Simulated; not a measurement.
# AlSiNH3: results and run times by method

AlSiNH3 (SMILES [N]1=[SiH][AlH2-]1) has 6 atoms, and is taken here with a charge of −1 and with spin multiplicity 1. A run at the r²SCAN-D4/def2-SVPD level (92 basis functions) needed 2.3 s, on 1 thread of an Intel Xeon Platinum 8488C (Sapphire Rapids).

Neighbour distances include: Al–Si 2.42 Å, Si–N 1.70 Å, Al–N 1.79 Å, Si–H 1.58 Å. Single points, computed with an electronic-structure code. Each run used 1 thread of an Intel Xeon Platinum 8488C (Sapphire Rapids).
- r²SCAN-D4 (def2-SVPD, 92 functions; no search from other starts): 2.3 s; energy −588.19174 hartree
- HF (STO-3G, 26 functions): 0.15 s; energy −579.83635 hartree

No ratio is drawn from the two times, since the runs differ in settings.

The r²SCAN-D4/def2-SVPD run was launched with `dft run input.yaml --threads 1 --pin off --max-ram 2610MiB --events-out events.jsonl --progress --plain --runs-dir runs`.

Times are wall-clock times, each measured once on a host shared with other jobs, which makes it rough. The times of the program are those of a development build of December 2026. Unless noted, its times include a search for a lower state from other starts. The results hold for the settings shown, and need not be converged.
